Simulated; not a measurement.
# Cs2CaF4 at 4 levels of theory: results, times and hardware

The system is a crystal of composition Cs2CaF4. A run at the HSE06 level (7 atoms, 4×4×4 k mesh) needed 2.2 min, on 4 threads of an Arm Neoverse V2.

Cell: 7 atoms, space group I4/mmm, edges of 8.081 Å, angles of 147.7°, 147.7° and 46.3°, 21.41 Å³ per atom. Single points with forces, stress and bands on a path, run with an electronic-structure code. Settings: no spin polarisation. Hardware for each run: 4 threads of an Arm Neoverse V2.
- PBE (plane waves to 420 eV with PAW; 8×8×8 mesh; also fields on a grid): 9.2 s; gap 6.31 eV, pressure 1.8 GPa, largest force 0.117 eV/Å
- r²SCAN (plane waves to 500 eV with PAW; 8×8×8 mesh; also fields on a grid): 15 s; gap 7.04 eV, pressure 0.0 GPa, largest force 0.004 eV/Å
- HSE06 (plane waves to 420 eV with PAW; 4×4×4 mesh; also fields on a grid): 2.2 min; gap 8.19 eV, pressure 0.9 GPa, largest force 0.042 eV/Å
- PBE0 (plane waves to 420 eV with PAW; 4×4×4 mesh): 2.1 min; gap 8.95 eV, pressure 0.8 GPa, largest force 0.039 eV/Å

No ratio to PBE is drawn for r²SCAN, HSE06 or PBE0, since the runs differ in settings.

Starting cell: 7 atoms, space group I4/mmm, edges of 8.070 Å, angles of 147.6°, 147.6° and 46.4°, 21.44 Å³ per atom. Relaxations of cell and atoms, computed with an electronic-structure code. Settings: an 8×8×8 k mesh; no spin polarisation.
- PBE (plane waves to 420 eV with PAW): 44 s on 1 thread of an AMD EPYC 9R45 (Zen 5); relaxed volume 22.39 Å³/atom, gap 6.10 eV
- r²SCAN (plane waves to 500 eV with PAW): 3.1 min on 1 thread of an Arm Neoverse V2; relaxed volume 21.41 Å³/atom, gap 7.04 eV

No cost ratio is given, since the runs differ in hardware and settings.

The HSE06 run was launched with `dft run input.yaml --threads 4 --pin off --max-ram 5529MiB --backend cpu --events-out ev --progress --plain --runs-dir out`.

Times are wall-clock times, each measured once on a shared host, where other jobs can slow it. The times of the program are those of a development build of December 2026. Gaps are read on the k mesh, which can miss the band edges. The results hold for the settings shown, and need not be converged.
